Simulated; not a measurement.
# LuB2 at 2 levels of theory: results, times and hardware

The system is a crystal of composition LuB2. A relaxation of cell and atoms at the r²SCAN level (3 atoms, 18×18×12 k mesh) finished in 2.4 min, on 1 thread of an Arm Neoverse V1.

Starting cell: 3 atoms, space group P6/mmm, edges of 3.236, 3.236 and 3.703 Å, angles of 90°, 90° and 120°, 11.19 Å³ per atom. Relaxations of cell and atoms, run with an electronic-structure code. Settings: an 18×18×12 k mesh; no spin polarisation.
- PBE (plane waves to 420 eV with PAW): 44 s on 1 thread of an Arm Neoverse V2; relaxed volume 11.16 Å³/atom, no gap
- r²SCAN (plane waves to 500 eV with PAW): 2.4 min on 1 thread of an Arm Neoverse V1; relaxed volume 11.11 Å³/atom, no gap

No ratio is drawn from the two times, since the runs differ in hardware and settings.

The r²SCAN run was launched with `dft run input.yaml --threads 1 --pin off --max-ram 2560MiB --backend cpu --events-out ev --progress --plain --runs-dir out`.

Each time is the wall time of a single run on a shared host, where other jobs can slow it. The times of the program are those of a development build of December 2026. Results belong to these settings; their convergence is not shown here.
